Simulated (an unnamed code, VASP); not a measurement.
# How long does HSE06 take for AgI?

The system is a crystal of composition AgI. A run at the HSE06 level (2 atoms, 7×7×7 k mesh) needed 42 s in the unnamed code, on one NVIDIA GB300 GPU and 8 threads of an Arm Neoverse V2.

Cell: 2 atoms, space group F-43m, edges of 4.561 Å, angles of 60°, 33.55 Å³ per atom. Single points with forces, bands on a path and populations, run with the unnamed code. Settings: a 7×7×7 k mesh; no spin polarisation. Each run used one NVIDIA GB300 GPU and 8 threads of an Arm Neoverse V2.

| Method | Basis | Gap (eV) | Wall time | Notes |
| --- | --- | --- | --- | --- |
| PBEsol | PAW, 420 eV | 1.20 | 2.3 s | also stress |
| r²SCAN | PAW, 500 eV | 1.82 | 2.7 s |  |
| HSE06 | PAW, 420 eV | 2.49 | 42 s |  |

No ratio to PBEsol is drawn for r²SCAN or HSE06, since the runs differ in settings. From PBEsol to HSE06 the gap goes from 1.20 to 2.49 eV.

Another cell: 2 atoms, space group F-43m, edges of 4.577 Å, angles of 60°, 33.90 Å³ per atom. Single points, run with VASP 6.6.1. Settings: no spin polarisation.

| Method | Basis | k mesh | Gap (eV) | Pressure (GPa) | Hardware | Notes |
| --- | --- | --- | --- | --- | --- | --- |
| PBE | PAW (Ag, I), 520 eV | 6×6×6 | 1.34 | 2.2 | 1 MPI rank, Intel Xeon Platinum 8488C (Sapphire Rapids) |  |
| r²SCAN | PAW (Ag, I), 400 eV | 6×6×6 | 1.79 | 1.4 | 1 MPI rank, AMD EPYC 9R45 (Zen 5) | also bands on a path |
| HF | PAW (Ag, I), 400 eV | 4×4×4 | 8.92 | 7.3 | 1 MPI rank, AMD EPYC 7R13 (Zen 3) |  |
| HSE06 | PAW (Ag, I), 400 eV | 5×5×5 | 2.47 | 1.9 | 1 × NVIDIA H100 + 1 MPI rank, AMD EPYC 7R13 (Zen 3) |  |
| HSE06 | PAW (Ag, I), 520 eV | 6×6×6 | 2.48 | 2.0 | 4 MPI ranks, Intel Xeon 6975P-C (Granite Rapids) | PRECFOCK = Fast; also bands on a path |

From PBE to HSE06 (CPU) the gap goes from 1.34 to 2.48 eV.

The starting cell is the same as just above. Relaxations of cell and atoms, computed with the unnamed code. Settings: no spin polarisation.

| Method | Basis | k mesh | Relaxed volume (Å³/atom) | Gap (eV) | Wall time | Hardware | Notes |
| --- | --- | --- | --- | --- | --- | --- | --- |
| PBE | PAW, 420 eV | 8×8×8 | 36.45 | 1.34 | 18 s | 1 thread, Arm Neoverse V2 |  |
| r²SCAN | PAW, 500 eV | 14×14×14 | 35.57 | 1.82 | 87 s | 1 thread, Intel Xeon 6975P-C (Granite Rapids) | also fields on a grid |

No ratio is drawn from the two times, since the runs differ in hardware and settings.

Starting cell: 2 atoms, space group F-43m, edges of 4.651 Å, angles of 60°, 35.56 Å³ per atom. Relaxation of cell and atoms, computed with VASP 6.6.1. Settings: plane waves to 500 eV with PAW (Ag, I); a 4×4×4 k mesh; no spin polarisation; HSE06 with 1 MPI rank on an AMD EPYC 9R45 (Zen 5). Result: relaxed volume 36.30 Å³/atom, gap 2.49 eV.

The HSE06 (unnamed code) run was launched with `dft run in.yaml --threads 8 --pin off --max-ram 118750MiB --runs-dir r --events-out ev --progress --plain --backend cuda --devices 0,`.

Times are wall-clock times, each measured once on a shared host, where other jobs can slow it. Other jobs may have used the GPU too. The unnamed code was a development build of December 2026, and later builds may differ in speed. Gaps are read on the k mesh, which can miss the band edges. The results hold for the settings shown, and need not be converged.
